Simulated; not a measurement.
# Timings for CH2SSn: HF and r²SCAN

CH2SSn (SMILES [S-][C]=[SnH2]) has 5 atoms, and is taken here with a charge of −1 and with spin multiplicity 2. A run at the r²SCAN-D4/def2-SVPD level (95 basis functions) needed 9.6 s, on 2 threads of an AMD EPYC (Zen 3).

Neighbour distances: Sn–C 2.25 Å, C–S 1.59 Å, Sn–H 1.84 to 1.85 Å. Single points, computed with an electronic-structure code. Settings: unrestricted. Hardware for each run: 2 threads of an AMD EPYC (Zen 3).

| Method | Basis | Energy (hartree) | Wall time | Notes |
| --- | --- | --- | --- | --- |
| r²SCAN-D4 | def2-SVPD (95 functions) | −651.63930 | 9.6 s | no search from other starts; core potential |
| HF | STO-3G (43 functions) | −6394.78911 | 8.4 s |  |

No ratio is drawn from the two times, since the runs differ in settings. ⟨S²⟩ of the unrestricted determinant reaches 1.11, against 0.75 for a pure spin state.

The r²SCAN-D4/def2-SVPD run was launched with `dft run input.yaml --threads 2 --pin off --max-ram 4350MiB --events-out events.jsonl --progress --plain --runs-dir runs`.

Each time is the wall time of a single run on a host shared with other jobs, which makes it rough. The program was a development build of December 2026, and later builds may differ in speed. Unless noted, its times include a search for a lower state from other starts. Results belong to these settings; their convergence is not shown here.
